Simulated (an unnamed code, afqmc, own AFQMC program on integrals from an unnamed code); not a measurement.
# What PBE and CCSDT(Q) cost for BSiH3

BSiH3 has 5 atoms, and is taken here as neutral and with spin multiplicity 1. A run at the CCSDT(Q)/cc-pVTZ level (106 basis functions) took 11 s in the unnamed code, on one NVIDIA H100 GPU and 2 threads of an AMD EPYC 7R13 (Zen 3).

Neighbour distances: B–Si 1.88 Å, Si–H 1.48 to 1.49 Å, B–H 1.19 Å. Single points, computed with the unnamed code.

| Method | Basis | Energy (hartree) | Correlation energy (hartree) | Wall time | Hardware | Notes |
| --- | --- | --- | --- | --- | --- | --- |
| PBE | cc-pVTZ (106 functions) | −315.82379 | – | 7.5 s | 1 thread, AMD EPYC 7R13 (Zen 3) | unrestricted |
| r²SCAN | cc-pVTZ (106 functions) | −315.97726 | – | 25 s | 1 thread, AMD EPYC 7R13 (Zen 3) | unrestricted |
| HF | cc-pVTZ (106 functions) | −315.25933 | – | 4.5 s | 1 thread, AMD EPYC 7R13 (Zen 3) | unrestricted |
| HSE06 | cc-pVTZ (106 functions) | −315.84901 | – | 12 s | 1 thread, AMD EPYC 7R13 (Zen 3) | unrestricted |
| PBE0 | cc-pVTZ (106 functions) | −315.85770 | – | 8.5 s | 1 thread, AMD EPYC 7R13 (Zen 3) | unrestricted |
| ωB97M-V | cc-pVTZ (106 functions) | −315.97336 | – | 16 s | 1 thread, AMD EPYC 7R13 (Zen 3) | unrestricted |
| B2PLYP | cc-pVTZ (106 functions) | −315.86678 | – | 24 s | 1 thread, AMD EPYC 7R13 (Zen 3) | 6 frozen orbitals; unrestricted |
| MP2 | cc-pVDZ (47 functions) | −315.38659 | −0.14718 | 1.8 s | 1 thread, Arm Neoverse V1 | 6 frozen orbitals; unrestricted; also forces |
| RPA@PBE | cc-pVTZ (106 functions) | −315.64916 | −0.42669 | 12 s | 1 thread, AMD EPYC 7R13 (Zen 3) | 6 frozen orbitals; unrestricted |
| CCSD(T) | cc-pVTZ (106 functions) | −315.50041 | −0.26060 | 3.0 s | 1 thread, AMD EPYC 7R13 (Zen 3) | 6 frozen orbitals |
| CCSDT(Q) | cc-pVTZ (106 functions) | −315.50263 | −0.26282 | 11 s | 1 × NVIDIA H100 + 2 threads, AMD EPYC 7R13 (Zen 3) | 6 frozen orbitals |

No ratio to PBE/cc-pVTZ is drawn for the higher levels, because of different hardware or settings or searches for a lower state. ⟨S²⟩ of the unrestricted determinant reaches 1.03, against 0.00 for a pure spin state. CCSDT(Q)/cc-pVTZ lies 2.22 millihartree below CCSD(T)/cc-pVTZ.

Another geometry was used too. Neighbour distances: B–Si 1.82 Å, Si–H 1.48 Å, B–H 1.18 Å. The geometry need not be a minimum. Single points, computed with afqmc (an in-house AFQMC program). Settings: unrestricted; 10 correlated electrons; integrals made beforehand.

| Method | Basis | Energy (hartree) | Hardware | Notes |
| --- | --- | --- | --- | --- |
| AFQMC/HF | cc-pVDZ (47 functions) | −315.47032 | 1 thread, Intel Xeon 6975P-C (Granite Rapids) | phaseless, with the HF trial state; statistical error 1.94 millihartree |
| AFQMC/HF | aug-cc-pVDZ (77 functions) | −315.46941 | 1 × NVIDIA H100 + 2 threads, AMD EPYC 7R13 (Zen 3) | phaseless, with the HF trial state; statistical error 0.92 millihartree |

The geometry is the same as just above. Single points, computed with the unnamed code.

| Method | Basis | Energy (hartree) | Correlation energy (hartree) | Wall time | Hardware | Notes |
| --- | --- | --- | --- | --- | --- | --- |
| PBE | cc-pVTZ (106 functions) | −315.83731 | – | 7.5 s | 1 thread, AMD EPYC 7R13 (Zen 3) | unrestricted |
| CCSD(T) | def2-TZVPPD (136 functions) | −315.51633 | −0.25860 | 1.5 s | 1 × NVIDIA H100 + 1 thread, AMD EPYC 7R13 (Zen 3) | 6 frozen orbitals |

No ratio is drawn from the two times, since the runs differ in hardware and settings.

The CCSDT(Q)/cc-pVTZ run was launched with `dft run in.yaml --threads 2 --pin off --events-out ev --progress --plain --max-ram 16896MiB --backend cuda --devices 0, --max-vram 18GiB`.

Each time is the wall time of a single run on a shared host, where other jobs can slow it. Other jobs may have used the GPU too. The unnamed code was a development build of December 2026, and later builds may differ in speed. Unless noted, its times include a search for a lower state from other starts. The results hold for the settings shown, and need not be converged.
